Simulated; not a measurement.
How long does PBE0 take for Sn12H6O20Cl12?

Sn12H6O20Cl12 has 50 atoms, and is taken here with a charge of +1 and with spin multiplicity 2. A run at the PBE0-D4/def2-SVP level (838 basis functions) needed 20 s, on one NVIDIA H100 GPU and 11 threads of an AMD EPYC 7R13 (Zen 3). Every run below took under a minute.

Neighbour distances: Sn–Sn 3.25 to 3.35 Å, Sn–Cl 2.29 to 2.31 Å, Sn–O 2.05 to 2.11 Å, O–H 0.97 Å. Single points, run with an electronic-structure code. Settings: def2-SVP (838 functions); unrestricted; no search from other starts; density fitting; core potential. Each run used one NVIDIA H100 GPU and 11 threads of an AMD EPYC 7R13 (Zen 3).

Method   Energy (hartree)  Wall time  Notes
BLYP-D4  −9599.80506       13 s       started from an earlier run
PBE-D4   −9596.80590       13 s       started from an earlier run
PBE0-D4  −9597.28866       20 s

No ratio to PBE-D4 is drawn for PBE0-D4, since the runs differ in settings.

The PBE0-D4 run was launched with:
    dft run in.yaml --threads 11 --pin off --events-out ev --progress --plain --max-ram 174080MiB --backend cuda --devices 0, --max-vram 75GiB

Times are wall-clock times, each measured once on a host shared with other jobs, which makes it rough. The program was a development build of December 2026, and later builds may differ in speed. The results hold for the settings shown, and need not be converged.
